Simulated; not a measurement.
# The cost of calculations on BBr3

BBr3 has 4 atoms, and is taken here as neutral and with spin multiplicity 3, which need not be its ground state. A run at the CCSD(T)/def2-SVP level (110 basis functions) finished in 3.8 min, on 2 threads of an AMD EPYC (Zen 3). Every run below took under five minutes.

Neighbour distances: Br–Br 2.83 Å, B–Br 1.92 to 2.06 Å. Single points, computed with an electronic-structure code. Settings: unrestricted. Each one ran with 2 threads of an AMD EPYC (Zen 3).

| Method | Basis | Energy (hartree) | Correlation energy (hartree) | Dipole (D) | Wall time | Notes |
| --- | --- | --- | --- | --- | --- | --- |
| PBE0 | def2-TZVPD (208 functions) | −7746.36506 | – | 1.55 | 66 s | also forces |
| MP2 | def2-TZVPP (175 functions) | −7742.81058 | −0.90694 | – | 1.7 min | 28 frozen orbitals |
| CCSD(T) | def2-SVP (110 functions) | −7741.71967 | −0.78848 | – | 3.8 min | 28 frozen orbitals |

No ratio to PBE0/def2-TZVPD is drawn for MP2/def2-TZVPP or CCSD(T)/def2-SVP, since the runs differ in settings.

The CCSD(T)/def2-SVP run was launched with `dft run input.yaml --threads 2 --pin off --max-ram 4350MiB --events-out events.jsonl --progress --plain --runs-dir runs`.

Times are wall-clock times, each measured once on a shared host, where other jobs can slow it. The program was a development build of December 2026, and later builds may differ in speed. Unless noted, its times include a search for a lower state from other starts. Results belong to these settings; their convergence is not shown here.
